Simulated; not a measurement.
# CHBCl2F2 at 2 levels of theory: results, times and hardware

CHBCl2F2 (SMILES FC(F)B(Cl)Cl) has 7 atoms, and is taken here as neutral and with spin multiplicity 1. A run at the r²SCAN-D4/def2-SVP level (97 basis functions) needed 1.5 s, on 1 thread of an Intel Xeon 6975P-C (Granite Rapids). Every run below took under ten seconds.

Neighbour distances: B–Cl 1.70 Å, C–F 1.36 Å, B–C 1.63 Å, C–H 1.11 Å. Single points, computed with an electronic-structure code. Hardware for each run: 1 thread of an Intel Xeon 6975P-C (Granite Rapids).
- r²SCAN-D4 (def2-SVP, 97 functions; no search from other starts): 1.5 s; energy −1183.04768 hartree, HOMO–LUMO gap 5.11 eV
- HF (STO-3G, 39 functions): 0.18 s; energy −1167.66242 hartree

No ratio is drawn from the two times, since the runs differ in settings.

The r²SCAN-D4/def2-SVP run was launched with `dft run input.yaml --threads 1 --pin off --max-ram 2610MiB --events-out events.jsonl --progress --plain --runs-dir runs`.

Times are wall-clock times, each measured once on a host shared with other jobs, which makes it rough. The program was a development build of December 2026, and later builds may differ in speed. Unless noted, its times include a search for a lower state from other starts. The results hold for the settings shown, and need not be converged.
